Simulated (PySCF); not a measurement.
# Timings for BNH5: OPBE, ωB97X and more

BNH5 (SMILES [BH3-]N) has 7 atoms, and is taken here with a charge of −1 and with spin multiplicity 1. A run at the ωB97X-D3(BJ)/ma-def2-TZVP level (100 basis functions) finished in 1.4 s in PySCF, on 1 thread of an Arm Neoverse V1. Every run below took under ten seconds.

Neighbour distances: B–N 1.56 Å, N–H 1.02 Å, B–H 1.26 to 1.27 Å. Single points, computed with PySCF 2.14.0 (with in-house routines). Settings: ma-def2-TZVP (100 functions); density fitting. Hardware for each run: 1 thread of an Arm Neoverse V1.

| Method | Energy (hartree) | HOMO–LUMO gap (eV) | Wall time |
| --- | --- | --- | --- |
| OPBE | −82.61757 | 2.00 | 2.9 s |
| HF | −82.06091 | 7.90 | 0.35 s |
| ωB97X-D3(BJ) | −82.71098 | 7.09 | 1.4 s |

No ratio to OPBE is drawn for ωB97X-D3(BJ), because of a very short run. The highest filled level lies above zero in at least one run, where the extra charge is then held only by the finite basis.

Each time is the wall time of a single run on a shared host, where other jobs can slow it. The results hold for the settings shown, and need not be converged.
